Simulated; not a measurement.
# The cost of calculations on C5H7BO

C5H7BO (SMILES BC=C(C=C)C=O) has 14 atoms, and is taken here as neutral and with spin multiplicity 1. A run at the r²SCAN-D4/def2-SVP level (133 basis functions) took 4.5 s, on 2 threads of an Intel Xeon at 2.5 GHz (Skylake/Cascade Lake). Every run below took under ten seconds.

Neighbour distances include: C–O 1.20 Å, C–C 1.33 to 1.46 Å, B–C 1.55 Å, C–H 1.07 to 1.13 Å. Single points, run with an electronic-structure code. Each run used 2 threads of an Intel Xeon at 2.5 GHz (Skylake/Cascade Lake).
- r²SCAN-D4 (def2-SVP, 133 functions; no search from other starts): 4.5 s; energy −294.34322 hartree, HOMO–LUMO gap 3.47 eV
- HF (STO-3G, 42 functions): 0.57 s; energy −289.18062 hartree

No ratio is drawn from the two times, since the runs differ in settings.

The r²SCAN-D4/def2-SVP run was launched with `dft run input.yaml --threads 2 --pin off --max-ram 5220MiB --events-out events.jsonl --progress --plain --runs-dir runs`.

Times are wall-clock times, each measured once on a host shared with other jobs, which makes it rough. The times of the program are those of a development build of December 2026. Unless noted, its times include a search for a lower state from other starts. The results hold for the settings shown, and need not be converged.
